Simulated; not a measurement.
# The cost of calculations on Zn8Al16BiO31

The system is a supercell of composition Zn8Al16BiO31. A relaxation of the atoms at the HSE06 level (56 atoms, 1×1×1 shifted k mesh) needed 24 s, on one NVIDIA GB200 GPU and 8 threads of an Arm Neoverse V2. Every run below took under a minute.

Starting cell: 56 atoms, edges of 8.091 Å, angles of 90°, 9.46 Å³ per atom. Relaxation of the atoms, computed with an electronic-structure code. Further output: populations and analysis of states. Settings: plane waves to 420 eV with PAW; a 1×1×1 shifted k mesh; spin-polarised; symmetry off. HSE06 took 24 s on one NVIDIA GB200 GPU and 8 threads of an Arm Neoverse V2. Result: gap 1.41 eV, net moment 1.00 μB.

Starting cell: 56 atoms, edges of 8.091 Å, angles of 90°, 9.46 Å³ per atom. Its atoms' positions may differ from those above. Relaxation of the atoms, computed with an electronic-structure code. Further output: populations. Settings: plane waves to 420 eV with PAW; a 1×1×1 shifted k mesh; spin-polarised; symmetry off. PBEsol took 8.4 s on one NVIDIA GB200 GPU and 8 threads of an Arm Neoverse V2. Result: gap 0.41 eV, net moment 1.00 μB.

The HSE06 run was launched with `dft run in.yaml --threads 8 --pin off --max-ram 118750MiB --runs-dir r --events-out ev --progress --plain --backend cuda --devices 0, --max-vram 170GiB`.

Times are wall-clock times, each measured once on a host shared with other jobs, which makes it rough. Other jobs may have used the GPU too. The program was a development build of December 2026, and later builds may differ in speed. With spin, its times can include a search for a lower state. Gaps lie between the cell's highest filled and lowest empty level on the k mesh. The 1×1×1 mesh is coarse, and a denser one would cost more. The results hold for the settings shown, and need not be converged.
